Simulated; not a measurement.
# The cost of calculations on C5BrMnO5

C5BrMnO5 has 12 atoms, and is taken here with a charge of +1 and with spin multiplicity 2. A run at the LC-ωPBE/6-31G level (144 basis functions) needed 2.2 min, on 4 threads of an AMD EPYC 7R13 (Zen 3). Every run below took under five minutes.

Neighbour distances: Mn–Br 2.59 Å, Mn–C 1.60 to 1.94 Å, C–O 1.18 to 1.33 Å. The geometry need not be a minimum. Single point with forces, run with an electronic-structure code. Settings: 6-31G (144 functions); restricted open-shell. LC-ωPBE took 2.2 min on 4 threads of an AMD EPYC 7R13 (Zen 3). Result: energy −4289.70474 hartree.

Another geometry was used too. Neighbour distances: Mn–Br 2.40 Å, Mn–C 1.73 to 1.79 Å, C–O 1.08 to 1.09 Å. The geometry need not be a minimum. Single point with forces, run with an electronic-structure code. Settings: cc-pVTZ (411 functions); restricted open-shell. PBEsol-D4 took 62 s on one NVIDIA H100 GPU and 4 threads of an AMD EPYC 7R13 (Zen 3). Result: energy −4285.92807 hartree.

The LC-ωPBE/6-31G run was launched with `dft run in.yaml --threads 4 --pin off --events-out ev --progress --plain --max-ram 46080MiB --backend cpu`.

Times are wall-clock times, each measured once on a shared host, where other jobs can slow it. Other jobs may have used the GPU too. The program was a development build of December 2026, and later builds may differ in speed. Unless noted, its times include a search for a lower state from other starts. The results hold for the settings shown, and need not be converged.
